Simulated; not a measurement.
# Timings for C2H2Cl2F2: SVWN5 and r²SCAN

C2H2Cl2F2 has 8 atoms, and is taken here with a charge of +1 and with spin multiplicity 2. A run at the r²SCAN-D3(BJ)-ATM/6-31G level (66 basis functions) needed 2.6 s, on 4 threads of an Arm Neoverse V1. Every run below took under ten seconds.

Neighbour distances: C–Cl 1.76 Å, C–F 1.35 Å, C–C 1.52 Å, C–H 1.09 Å. Single point with forces, computed with an electronic-structure code. Settings: def2-mTZVP (126 functions); restricted open-shell. SVWN5 took 9.5 s on 4 threads of an Arm Neoverse V1. Result: energy −1192.29594 hartree.

Another geometry was used too. Neighbour distances: C–Cl 1.54 to 1.97 Å, C–F 1.24 to 1.37 Å, C–C 1.43 Å, C–H 1.11 to 1.29 Å. The geometry need not be a minimum. Single point with forces, computed with an electronic-structure code. Settings: 6-31G (66 functions); unrestricted; no search from other starts. r²SCAN-D3(BJ)-ATM took 2.6 s on 4 threads of an Arm Neoverse V1. Result: energy −1196.62393 hartree.

The r²SCAN-D3(BJ)-ATM/6-31G run was launched with `dft run in.yaml --threads 4 --pin off --events-out ev --progress --plain --max-ram 10444MiB`.

Each time is the wall time of a single run on a shared host, where other jobs can slow it. The times of the program are those of a development build of December 2026. Unless noted, its times include a search for a lower state from other starts. The results hold for the settings shown, and need not be converged.
